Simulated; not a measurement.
How long does PBE0 take for Si8H15?

Si8H15 has 23 atoms, and is taken here with a charge of +1 and with spin multiplicity 1. A run at the PBE0-D4/def2-TZVP level (386 basis functions) took 22 s, on 4 threads of an Arm Neoverse V2, building on an earlier run. Every run below took under a minute.

Neighbour distances: Si–Si 2.36 to 2.38 Å, Si–H 1.50 to 1.66 Å. Single points, computed with an electronic-structure code. Settings: def2-TZVP (386 functions); no search from other starts; started from an earlier run. Hardware for each run: 4 threads of an Arm Neoverse V2.

Method   Energy (hartree)  HOMO–LUMO gap (eV)  Wall time
PBE-D4   −2323.60047       3.25                9.0 s
PBE0-D4  −2323.83452       5.05                22 s

No cost ratio is given, because of a start from an earlier run.

The PBE0-D4 run was launched with:
    dft run in.yaml --threads 4 --pin off --events-out ev --progress --plain --max-ram 6963MiB

Times are wall-clock times, each measured once on a host shared with other jobs, which makes it rough. The program was a development build of December 2026, and later builds may differ in speed. The results hold for the settings shown, and need not be converged.
